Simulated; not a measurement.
# How long does r²SCAN take for Ca5P3H?

The system is a crystal of composition Ca5P3H. A run at the r²SCAN level (18 atoms, 4×4×4 k mesh) took 80 s, on 1 thread of an Arm Neoverse V1. Every run below took under five minutes.

Cell: 18 atoms, space group P6_3/mcm, edges of 8.260, 8.260 and 6.561 Å, angles of 90°, 90° and 120°, 21.53 Å³ per atom. Single points with forces and stress, run with an electronic-structure code. Settings: no spin polarisation. Each one ran with 1 thread of an Arm Neoverse V1.
- PBE (plane waves to 420 eV with PAW; 3×3×4 mesh): 22 s; gap 0.69 eV, pressure 0.0 GPa, largest force 0.029 eV/Å
- r²SCAN (plane waves to 500 eV with PAW; 4×4×4 mesh; also populations and field gradients): 80 s; gap 1.00 eV, pressure −0.3 GPa, largest force 0.011 eV/Å

No ratio is drawn from the two times, since the runs differ in settings.

The r²SCAN run was launched with `dft run input.yaml --threads 1 --pin off --max-ram 2560MiB --backend cpu --events-out ev --progress --plain --runs-dir out`.

Times are wall-clock times, each measured once on a shared host, where other jobs can slow it. The program was a development build of December 2026, and later builds may differ in speed. Gaps are read on the k mesh, which can miss the band edges. The results hold for the settings shown, and need not be converged.
